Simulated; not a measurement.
# The cost of calculations on CH3KO

CH3KO has 6 atoms, and is taken here as neutral and with spin multiplicity 1. A run at the r²SCAN-D4/def2-SVP level (67 basis functions) needed 9.8 s, on 1 thread of an Intel Xeon at 2.5 GHz (Skylake/Cascade Lake). Every run below took under ten seconds.

Neighbour distances include: K–O 3.21 Å, K–C 3.05 Å, C–O 1.28 Å, K–H 1.83 to 2.54 Å. Single points, computed with an electronic-structure code. Each one ran with 1 thread of an Intel Xeon at 2.5 GHz (Skylake/Cascade Lake).

| Method | Basis | Energy (hartree) | Wall time | Notes |
| --- | --- | --- | --- | --- |
| r²SCAN-D4 | def2-SVP (67 functions) | −714.64538 | 9.8 s | no search from other starts |
| HF | STO-3G (26 functions) | −705.86554 | 2.3 s |  |

No cost ratio is given, since the runs differ in settings. A busy host probably lengthened the runs of r²SCAN-D4/def2-SVP and HF/STO-3G.

The r²SCAN-D4/def2-SVP run was launched with `dft run input.yaml --threads 1 --pin off --max-ram 2610MiB --events-out events.jsonl --progress --plain --runs-dir runs`.

Each time is the wall time of a single run on a shared host, where other jobs can slow it. The times of the program are those of a development build of December 2026. Unless noted, its times include a search for a lower state from other starts. The results hold for the settings shown, and need not be converged.
